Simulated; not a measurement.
# How long does r²SCAN take for NaGa?

The system is a crystal of composition NaGa. A run at the r²SCAN level (4 atoms, 12×12×12 k mesh) needed 42 s, on 1 thread of an AMD EPYC 9R45 (Zen 5). Every run below took under a minute.

Cell: 4 atoms, space group Fd-3m, edges of 4.925 Å, angles of 60°, 21.12 Å³ per atom. Single points with forces, stress, bands on a path, DOS, Bader charges, populations and fields on a grid, run with an electronic-structure code. Settings: a 12×12×12 k mesh; no spin polarisation. Hardware for each run: 1 thread of an AMD EPYC 9R45 (Zen 5).

| Method | Basis | Gap (eV) | Pressure (GPa) | Wall time |
| --- | --- | --- | --- | --- |
| PBE | PAW, 420 eV | none | 0.0 | 35 s |
| PBEsol | PAW, 420 eV | none | −1.5 | 27 s |
| r²SCAN | PAW, 500 eV | none | −1.9 | 42 s |

No ratio to PBE is drawn for r²SCAN, since the runs differ in settings.

The r²SCAN run was launched with `dft run input.yaml --threads 1 --pin off --max-ram 2560MiB --backend cpu --events-out ev --progress --plain --runs-dir out`.

Each time is the wall time of a single run on a shared host, where other jobs can slow it. The program was a development build of December 2026, and later builds may differ in speed. Results belong to these settings; their convergence is not shown here.
